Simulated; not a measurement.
# Timings for Si3H2O: HF and r²SCAN

Si3H2O (SMILES [SiH]O[Si]#[SiH]) has 6 atoms, and is taken here as neutral and with spin multiplicity 1. A run at the r²SCAN-D4/def2-SVP level (78 basis functions) took 2.6 s, on 1 thread of an Intel Xeon 6975P-C (Granite Rapids). Every run below took under ten seconds.

Neighbour distances: Si–Si 2.27 Å, Si–O 1.61 to 1.65 Å, Si–H 1.50 to 1.52 Å. Single points, computed with an electronic-structure code. Hardware for each run: 1 thread of an Intel Xeon 6975P-C (Granite Rapids).

| Method | Basis | Energy (hartree) | Wall time | Notes |
| --- | --- | --- | --- | --- |
| r²SCAN-D4 | def2-SVP (78 functions) | −944.33315 | 2.6 s | no search from other starts |
| HF | STO-3G (34 functions) | −931.66196 | 0.16 s |  |

No ratio is drawn from the two times, since the runs differ in settings.

The r²SCAN-D4/def2-SVP run was launched with `dft run input.yaml --threads 1 --pin off --max-ram 2610MiB --events-out events.jsonl --progress --plain --runs-dir runs`.

Each time is the wall time of a single run on a shared host, where other jobs can slow it. The program was a development build of December 2026, and later builds may differ in speed. Unless noted, its times include a search for a lower state from other starts. The results hold for the settings shown, and need not be converged.
